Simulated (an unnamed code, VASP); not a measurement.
# Re: results and run times by method

The system is a periodic cell of composition Re. A run at the PBE0 level (1 atom, 1×1×1 k mesh) took 7.9 s in the unnamed code, on 4 threads of an AMD EPYC 9R45 (Zen 5).

Cell: 1 atom, edges of 14.000, 14.400 and 14.800 Å, angles of 90°. Single points, computed with the unnamed code. Settings: a 1×1×1 k mesh; spin-polarised; symmetry off.

| Method | Basis | Gap (eV) | Net moment (μB) | Wall time | Hardware | Notes |
| --- | --- | --- | --- | --- | --- | --- |
| PBE | PAW (another set), 420 eV | 1.36 | 5.00 | 10 s | 4 threads, Arm Neoverse V1 | also fields on a grid |
| r²SCAN | PAW (another set), 500 eV | 2.09 | 5.00 | 4.7 min | 4 threads, Intel Xeon 6975P-C (Granite Rapids) |  |
| PBE0 | PAW (another set), 420 eV | 3.57 | 5.00 | 7.9 s | 4 threads, AMD EPYC 9R45 (Zen 5) |  |
| r²SCAN0 | PAW (another set), 500 eV | 4.07 | 5.00 | 68 s | 4 threads, Intel Xeon 6975P-C (Granite Rapids) |  |
| r²SCANh | PAW (another set), 500 eV | 2.89 | 5.00 | 66 s | 4 threads, Intel Xeon 6975P-C (Granite Rapids) |  |

No ratio to PBE is drawn for the higher levels, since the runs differ in hardware and settings. The gap is 2.21 eV wider with PBE0 than with PBE.

The cell is the same as above. Single points with populations, computed with VASP 6.6.1. Settings: a 1×1×1 k mesh; spin-polarised; symmetry off.

| Method | Basis | Gap (eV) | Net moment (μB) | Hardware | Notes |
| --- | --- | --- | --- | --- | --- |
| PBE | PAW (Re), 520 eV | 1.33 | 5.00 | 1 MPI rank, AMD EPYC (Zen 5) | also fields on a grid |
| r²SCAN | PAW (Re), 580 eV | 2.00 | 5.00 | 1 MPI rank, AMD EPYC (Zen 3) | also fields on a grid |
| HSE06 | PAW (Re), 520 eV | 2.71 | 5.00 | 1 MPI rank, Intel Xeon Platinum 8488C (Sapphire Rapids) |  |

From PBE to HSE06 the gap goes from 1.33 to 2.71 eV.

The PBE0 run was launched with `dft run input.yaml --threads 4 --pin off --max-ram 10240MiB --backend cpu --events-out ev --progress --plain --runs-dir out`.

Times are wall-clock times, each measured once on a shared host, where other jobs can slow it. The times of the unnamed code are those of a development build of December 2026. With spin, its times can include a search for a lower state. Gaps lie between the cell's highest filled and lowest empty level on the k mesh. Results belong to these settings; their convergence is not shown here.
